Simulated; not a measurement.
Hg3 at 9 levels of theory: results, times and hardware

Hg3 has 3 atoms, and is taken here with a charge of +1 and with spin multiplicity 4, which need not be its ground state. A run at the CCSD(T)/def2-SVP level (96 basis functions) took 18 s, on 4 threads of an Arm Neoverse V1, building on an earlier run. Every run below took under a minute.

Neighbour distances: Hg–Hg 3.14 Å. Single points, run with an electronic-structure code. Settings: unrestricted; no search from other starts; core potential; started from an earlier run. Each run used 4 threads of an Arm Neoverse V1.

Method   Basis                      Energy (hartree)  Correlation energy (hartree)  Wall time  Notes
LDA      def2-TZVP (129 functions)  −459.40905        –                             1.1 s
PBE      def2-TZVP (129 functions)  −460.19539        –                             2.2 s
r²SCAN   def2-TZVP (129 functions)  −460.28567        –                             6.5 s
B3LYP    def2-TZVP (129 functions)  −460.25584        –                             3.6 s
LC-ωPBE  def2-TZVP (129 functions)  −460.12559        –                             6.5 s
ωB97M-V  def2-TZVP (129 functions)  −459.82420        –                             15 s
MP2      def2-TZVP (129 functions)  −458.51078        −1.24294                      2.2 s      no frozen orbitals
RPA@PBE  def2-TZVP (129 functions)  −458.80161        −1.60038                      4.8 s      no frozen orbitals
CCSD(T)  def2-SVP (96 functions)    −458.21913        −0.98091                      18 s       no frozen orbitals

No ratio to PBE/def2-TZVP is drawn for the higher levels, because of different settings or a start from an earlier run.

The CCSD(T)/def2-SVP run was launched with:
    dft run in.yaml --threads 4 --pin off --events-out ev --progress --plain --max-ram 3916MiB

Each time is the wall time of a single run on a shared host, where other jobs can slow it. The program was a development build of December 2026, and later builds may differ in speed. Results belong to these settings; their convergence is not shown here.
